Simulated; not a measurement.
BSiHSeF at 4 levels of theory: results, times and hardware

BSiHSeF (SMILES FB[Se]#[Si]) has 5 atoms, and is taken here as neutral and with spin multiplicity 2. A run at the CCSD(T)/def2-SVP level (83 basis functions) needed 13 s, on 1 thread of an Intel Xeon 6975P-C (Granite Rapids). Every run below took under a minute.

Neighbour distances: Si–Se 2.28 Å, B–Se 1.97 Å, B–F 1.32 Å, B–H 1.21 Å. Single points, computed with an electronic-structure code. Settings: unrestricted. Each run used 1 thread of an Intel Xeon 6975P-C (Granite Rapids).

Method   Basis                       Energy (hartree)  Correlation energy (hartree)  Dipole (D)  Wall time  Notes
PBE0     def2-TZVPD (186 functions)  −2815.89348       –                             0.86        21 s       also forces
MP2      def2-TZVPP (166 functions)  −2814.27649       −0.68705                      –           14 s       16 frozen orbitals
CCSD(T)  def2-SVP (83 functions)     −2813.63629       −0.59823                      –           13 s       16 frozen orbitals

No ratio to PBE0/def2-TZVPD is drawn for MP2/def2-TZVPP or CCSD(T)/def2-SVP, since the runs differ in settings.

Another geometry was used too. Neighbour distances: Si–Se 2.39 Å, B–Se 1.88 Å, B–F 1.33 Å, B–H 1.17 Å. Single point, run with an electronic-structure code. Settings: def2-SVP (83 functions); unrestricted; no search from other starts. r²SCAN-D4 took 4.2 s on 1 thread of an Intel Xeon 6975P-C (Granite Rapids). Result: energy −2815.78811 hartree.

The CCSD(T)/def2-SVP run was launched with:
    dft run input.yaml --threads 1 --pin off --max-ram 2610MiB --events-out events.jsonl --progress --plain --runs-dir runs

Times are wall-clock times, each measured once on a shared host, where other jobs can slow it. The program was a development build of December 2026, and later builds may differ in speed. Unless noted, its times include a search for a lower state from other starts. Results belong to these settings; their convergence is not shown here.
